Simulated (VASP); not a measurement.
The cost of calculations on Si30Sb

The system is a supercell of composition Si30Sb with a charge of −1 per cell. A run at the HSE06 level (31 atoms, 1×1×1 shifted k mesh) took 3.8 min in VASP, with 1 MPI rank on an AMD EPYC (Zen 5). Every run below took under ten minutes.

Cell: 31 atoms, edges of 9.474 Å, angles of 109.5°, 21.12 Å³ per atom. Single points with forces and stress, run with VASP 6.6.1. Settings: a 1×1×1 shifted k mesh; no spin polarisation; symmetry off.

Method  Basis                 Largest force (eV/Å)  Wall time  Hardware                                          Notes
PBE     PAW (Sb, Si), 400 eV  0.054                 1.9 min    1 MPI rank, Intel Xeon Platinum 8375C (Ice Lake)  also fields on a grid
r²SCAN  PAW (Sb, Si), 440 eV  0.220                 5.7 min    1 MPI rank, AMD EPYC (Zen 5)
HSE06   PAW (Sb, Si), 400 eV  0.353                 3.8 min    1 MPI rank, AMD EPYC (Zen 5)                      PRECFOCK = Fast; also fields on a grid

No ratio to PBE is drawn for r²SCAN or HSE06, since the runs differ in hardware or settings. The times of r²SCAN and HSE06 include a first step with PBE, which took 1.8 min and 76 s.

Each step of the HSE06 run was launched with:
    mpirun -np 1 vasp_std > vasp.out

Times are wall-clock times, each measured once on a host shared with other jobs, which makes it rough. The 1×1×1 mesh is coarse, and a denser one would cost more. Results belong to these settings; their convergence is not shown here.
